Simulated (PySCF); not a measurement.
# How long does MP2 take for C2H2N2S?

C2H2N2S (SMILES c1ncsn1) has 7 atoms, and is taken here as neutral and with spin multiplicity 1. A run at the MP2/def2-SVPD level (123 basis functions) took 51 s in PySCF, on 1 thread of an Intel Xeon at 2.7 GHz.

Neighbour distances: N–S 1.63 Å, C–S 1.73 Å, C–N 1.29 to 1.35 Å, C–H 1.07 Å. Single points, computed with PySCF 2.14.0. Hardware for each run: 1 thread of an Intel Xeon at 2.7 GHz.

| Method | Basis | Energy (hartree) | Correlation energy (hartree) | HOMO–LUMO gap (eV) | Dipole (D) | Wall time | Notes |
| --- | --- | --- | --- | --- | --- | --- | --- |
| HF | def2-SVP (84 functions) | −583.02466 | – | 12.89 | 1.82 | 8.7 s | also forces |
| B3LYP | 6-31G* (83 functions) | −585.08428 | – | 6.43 | 1.52 | 47 s | Cartesian functions; also forces |
| PBE0 | def2-SVP (84 functions) | −584.47353 | – | 6.86 | 1.57 | 42 s | also forces |
| B2PLYP | STO-3G (31 functions) | −577.84174 | – | – | – | 13 s | 9 frozen orbitals |
| MP2 | def2-SVPD (123 functions) | −583.78455 | −0.74214 | – | – | 51 s | 9 frozen orbitals; also forces |

At the same numerical settings on the same kind of machine, PBE0/def2-SVP took about 4.8 times as long as HF/def2-SVP. No ratio to HF/def2-SVP is drawn for B3LYP/6-31G*, B2PLYP/STO-3G or MP2/def2-SVPD, since the runs differ in settings.

Neighbour distances: N–S 1.63 Å, C–S 1.73 Å, C–N 1.29 to 1.35 Å, C–H 1.07 Å. NMR calculations, run with PySCF 2.14.0 (with in-house routines). Settings: pcSseg-1 (102 functions); density fitting. Hardware for each run: 1 thread of an Intel Xeon Platinum 8488C (Sapphire Rapids).

| Method | Mean C shielding (ppm) | Mean H shielding (ppm) | HOMO–LUMO gap (eV) | Wall time | Notes |
| --- | --- | --- | --- | --- | --- |
| PW91 | 10.9 | 22.38 | 4.72 | 4.1 s | continuum solvent, acetonitrile |
| PBE0 | 14.5 | 22.51 | 6.81 | 5.9 s | also field gradients |

No cost ratio is given, since the runs differ in settings.

The MP2/def2-SVPD run was launched with `OMP_NUM_THREADS=1 python calc.py`.

Times are wall-clock times, each measured once on a host shared with other jobs, which makes it rough. The results hold for the settings shown, and need not be converged.
